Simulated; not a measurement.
What PBE and CCSDT(Q) cost for CGeSi

CGeSi has 3 atoms, and is taken here as neutral and with spin multiplicity 3, which need not be its ground state. A run at the CCSDT(Q)/cc-pVDZ level (59 basis functions) needed 1.8 min, on 1 thread of an Arm Neoverse V2. Every run below took under five minutes.

Neighbour distances: Ge–C 1.87 Å, Si–C 1.75 Å. The geometry need not be a minimum. Single points, run with an electronic-structure code.

Method          Basis                    Energy (hartree)  Correlation energy (hartree)  Wall time  Hardware                                            Notes
PBE             cc-pVDZ (59 functions)   −2403.89481       –                             13 s       1 thread, Arm Neoverse V2                           unrestricted
B97M-V          cc-pVDZ (59 functions)   −2403.93645       –                             39 s       1 thread, Arm Neoverse V2                           unrestricted
r²SCAN          cc-pVDZ (59 functions)   −2404.33971       –                             39 s       1 thread, Arm Neoverse V2                           unrestricted
HF              cc-pVDZ (59 functions)   −2401.99203       –                             9.5 s      1 thread, Arm Neoverse V2                           unrestricted
B3LYP           cc-pVDZ (59 functions)   −2404.46740       –                             14 s       1 thread, Arm Neoverse V2                           unrestricted
PBE0            cc-pVDZ (59 functions)   −2403.96844       –                             12 s       1 thread, Arm Neoverse V2                           unrestricted
ωB97M-V         cc-pVDZ (59 functions)   −2404.25937       –                             36 s       1 thread, Arm Neoverse V2                           unrestricted
B2PLYP          cc-pVDZ (59 functions)   −2403.82104       –                             17 s       1 thread, Arm Neoverse V2                           20 frozen orbitals; unrestricted
RPA@PBE         cc-pVDZ (59 functions)   −2402.39275       −0.43700                      17 s       1 thread, Arm Neoverse V2                           20 frozen orbitals; unrestricted
SC-NEVPT2(4,5)  cc-pVDZ (59 functions)   −2402.22575       –                             18 s       1 thread, Arm Neoverse V2                           frozen core; restricted open-shell
CCSD(T)         cc-pVDZ (59 functions)   −2402.27585       −0.28382                      55 s       1 thread, Arm Neoverse V2                           20 frozen orbitals; unrestricted
CCSD(T)         cc-pVTZ (107 functions)  −2402.41908       −0.33698                      24 s       1 × NVIDIA H100 + 2 threads, AMD EPYC 7R13 (Zen 3)  20 frozen orbitals; unrestricted; also forces
CCSDT(Q)        cc-pVDZ (59 functions)   −2402.28113       −0.28910                      1.8 min    1 thread, Arm Neoverse V2                           20 frozen orbitals; unrestricted

No ratio to PBE/cc-pVDZ is drawn for the higher levels, because of different hardware or settings or searches for a lower state. CCSDT(Q)/cc-pVDZ lies 5.28 millihartree below CCSD(T)/cc-pVDZ.

The CCSDT(Q)/cc-pVDZ run was launched with:
    dft run in.yaml --threads 1 --pin off --events-out ev --progress --plain --max-ram 2393MiB

Times are wall-clock times, each measured once on a shared host, where other jobs can slow it. Other jobs may have used the GPU too. The times of the program are those of a development build of December 2026. Unless noted, its times include a search for a lower state from other starts. The results hold for the settings shown, and need not be converged.
